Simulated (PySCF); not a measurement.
# C3H6F5PSi at 2 levels of theory: results, times and hardware

C3H6F5PSi (SMILES CP([SiH3])C(F)(F)C(F)(F)F) has 16 atoms, and is taken here as neutral and with spin multiplicity 1. An NMR calculation at the PBE0/pcSseg-1 level (214 basis functions) needed 38 s in PySCF, on 1 thread of an Arm Neoverse V1.

Neighbour distances include: Si–P 2.27 Å, C–P 1.86 to 1.90 Å, C–F 1.32 to 1.35 Å, C–C 1.54 Å. NMR calculations, computed with PySCF 2.14.0 (with in-house routines). Settings: pcSseg-1 (214 functions); density fitting. Each one ran with 1 thread of an Arm Neoverse V1.
- PBE0 (continuum solvent, water): 38 s; mean C shielding 99.5 ppm, mean H shielding 28.39 ppm, HOMO–LUMO gap 7.47 eV
- WP04: 37 s; mean C shielding 82.7 ppm, mean H shielding 29.06 ppm, HOMO–LUMO gap 6.61 eV

No ratio is drawn from the two times, since the runs differ in settings.

Each time is the wall time of a single run on a shared host, where other jobs can slow it. Results belong to these settings; their convergence is not shown here.
